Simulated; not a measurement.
# What PBE and CCSD(T) cost for CH3AlS2

CH3AlS2 has 7 atoms, and is taken here as neutral and with spin multiplicity 1. A run at the CCSD(T)/def2-TZVPP level (199 basis functions) finished in 43 s, on 2 threads of an AMD EPYC 7B13 (Zen 3).

Neighbour distances include: Al–S 2.20 to 2.41 Å, C–S 1.64 Å, Al–C 1.95 Å, S–H 1.34 Å. Single points, run with an electronic-structure code. Settings: def2-TZVPP (199 functions). Hardware for each run: 2 threads of an AMD EPYC 7B13 (Zen 3).
- PBE-D4: 2.1 s; energy −1078.26176 hartree
- r²SCAN-D4: 4.1 s; energy −1078.68463 hartree
- B3LYP-D4: 3.0 s; energy −1078.85648 hartree
- PBE0-D4: 3.2 s; energy −1078.35052 hartree, HOMO–LUMO gap 3.81 eV
- ωB97M-V: 8.0 s; energy −1078.71038 hartree
- CCSD(T) (16 frozen orbitals): 43 s; energy −1077.31994 hartree, correlation energy −0.65961 hartree

On like hardware and at like settings, r²SCAN-D4 took about 2.0 times as long as PBE-D4, ωB97M-V about 3.8 times and CCSD(T) about 20 times.

The CCSD(T) run was launched with `dft run in.yaml --threads 2 --pin off --events-out ev --progress --plain --max-ram 4352MiB`.

Times are wall-clock times, each measured once on a shared host, where other jobs can slow it. The times of the program are those of a development build of December 2026. Unless noted, its times include a search for a lower state from other starts. Results belong to these settings; their convergence is not shown here.
